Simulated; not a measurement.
# What HF and r²SCAN cost for BGe2H4

BGe2H4 (SMILES [BH2-]1[GeH][GeH+]1) has 7 atoms, and is taken here as neutral and with spin multiplicity 2. A run at the r²SCAN-D4/def2-SVP level (98 basis functions) needed 4.8 s, on 2 threads of an Arm Neoverse V2. Every run below took under ten seconds.

Neighbour distances: Ge–Ge 2.55 Å, B–Ge 2.07 to 2.38 Å, Ge–H 1.64 to 1.65 Å, B–H 1.17 to 1.18 Å. Single points, run with an electronic-structure code. Settings: unrestricted. Each run used 2 threads of an Arm Neoverse V2.

| Method | Basis | Energy (hartree) | Wall time | Notes |
| --- | --- | --- | --- | --- |
| r²SCAN-D4 | def2-SVP (98 functions) | −4180.58984 | 4.8 s | no search from other starts |
| HF | STO-3G (45 functions) | −4130.03913 | 1.1 s |  |

No cost ratio is given, since the runs differ in settings. ⟨S²⟩ of the unrestricted determinant reaches 0.96, against 0.75 for a pure spin state.

The r²SCAN-D4/def2-SVP run was launched with `dft run input.yaml --threads 2 --pin off --max-ram 4350MiB --events-out events.jsonl --progress --plain --runs-dir runs`.

Each time is the wall time of a single run on a shared host, where other jobs can slow it. The times of the program are those of a development build of December 2026. Unless noted, its times include a search for a lower state from other starts. Results belong to these settings; their convergence is not shown here.
